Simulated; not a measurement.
# How long does CCSD(T) take for C3H3Zn?

C3H3Zn (SMILES [ZnH][c]1c[cH+]1) has 7 atoms, and is taken here with a charge of +1 and with spin multiplicity 1. A run at the CCSD(T)/def2-TZVP level (159 basis functions) needed 91 s, on 2 threads of an Intel Xeon at 2.5 GHz (Skylake/Cascade Lake). Every run below took under five minutes.

Neighbour distances: Zn–C 2.01 Å, C–C 1.35 to 1.38 Å, Zn–H 1.52 Å, C–H 1.09 Å. Single points, computed with an electronic-structure code. Each one ran with 2 threads of an Intel Xeon at 2.5 GHz (Skylake/Cascade Lake).
- PBE0 (def2-TZVPD, 189 functions; also forces): 9.3 s; energy −1894.79165 hartree, HOMO–LUMO gap 6.02 eV
- CCSD(T) (def2-TZVP, 159 functions; 8 frozen orbitals): 91 s; energy −1893.92465 hartree, correlation energy −1.05953 hartree

No cost ratio is given, since the runs differ in settings.

Another geometry was used too. Neighbour distances: Zn–C 2.08 Å, C–C 1.36 to 1.40 Å, Zn–H 1.47 Å, C–H 1.07 Å. Single point, run with an electronic-structure code. Settings: def2-SVP (88 functions); no search from other starts. r²SCAN-D4 took 2.2 s on 2 threads of an Intel Xeon at 2.5 GHz (Skylake/Cascade Lake). Result: energy −1894.70914 hartree, HOMO–LUMO gap 4.36 eV.

The CCSD(T)/def2-TZVP run was launched with `dft run input.yaml --threads 2 --pin off --max-ram 4350MiB --events-out events.jsonl --progress --plain --runs-dir runs`.

Times are wall-clock times, each measured once on a shared host, where other jobs can slow it. The times of the program are those of a development build of December 2026. Unless noted, its times include a search for a lower state from other starts. The results hold for the settings shown, and need not be converged.
